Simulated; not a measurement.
How long does r²SCAN take for C5H8F2S?

C5H8F2S (SMILES CC1(SC(F)F)CC1) has 16 atoms, and is taken here as neutral and with spin multiplicity 1. A run at the r²SCAN-D4/def2-SVP level (156 basis functions) needed 2.4 s, on 4 threads of an Arm Neoverse V1. Every run below took under ten seconds.

Neighbour distances: C–S 1.81 to 1.82 Å, C–F 1.35 Å, C–C 1.50 to 1.51 Å, C–H 1.08 to 1.10 Å. Single points, computed with an electronic-structure code. Hardware for each run: 4 threads of an Arm Neoverse V1.

Method     Basis                     Energy (hartree)  Wall time  Notes
r²SCAN-D4  def2-SVP (156 functions)  −792.54270        2.4 s      no search from other starts
HF         STO-3G (52 functions)     −780.91580        0.24 s

No ratio is drawn from the two times, since the runs differ in settings.

The r²SCAN-D4/def2-SVP run was launched with:
    dft run input.yaml --threads 4 --pin off --max-ram 7830MiB --events-out events.jsonl --progress --plain --runs-dir runs

Each time is the wall time of a single run on a shared host, where other jobs can slow it. The program was a development build of December 2026, and later builds may differ in speed. Unless noted, its times include a search for a lower state from other starts. The results hold for the settings shown, and need not be converged.
